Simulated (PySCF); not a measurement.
# C2H5F3SSi2: results and run times by method

C2H5F3SSi2 (SMILES FC(F)=C(F)[SiH2]S[SiH3]) has 13 atoms, and is taken here as neutral and with spin multiplicity 1. An NMR calculation at the PBE0/pcSseg-1 level (182 basis functions) finished in 48 s in PySCF, on 1 thread of an Arm Neoverse N1.

Neighbour distances include: Si–S 2.14 to 2.16 Å, Si–C 1.87 Å, C–F 1.30 to 1.35 Å, C–C 1.34 Å. NMR calculations, run with PySCF 2.14.0 (with in-house routines). Settings: pcSseg-1 (182 functions); density fitting. Each one ran with 1 thread of an Arm Neoverse N1.

| Method | Mean C shielding (ppm) | Mean H shielding (ppm) | HOMO–LUMO gap (eV) | Wall time | Notes |
| --- | --- | --- | --- | --- | --- |
| PBE0 | 32.1 | 26.33 | 6.80 | 48 s | continuum solvent, chloroform |
| ωB97X-D | 31.9 | 26.57 | 10.31 | 61 s |  |

No ratio is drawn from the two times, since the runs differ in settings.

Times are wall-clock times, each measured once on a host shared with other jobs, which makes it rough. The results hold for the settings shown, and need not be converged.
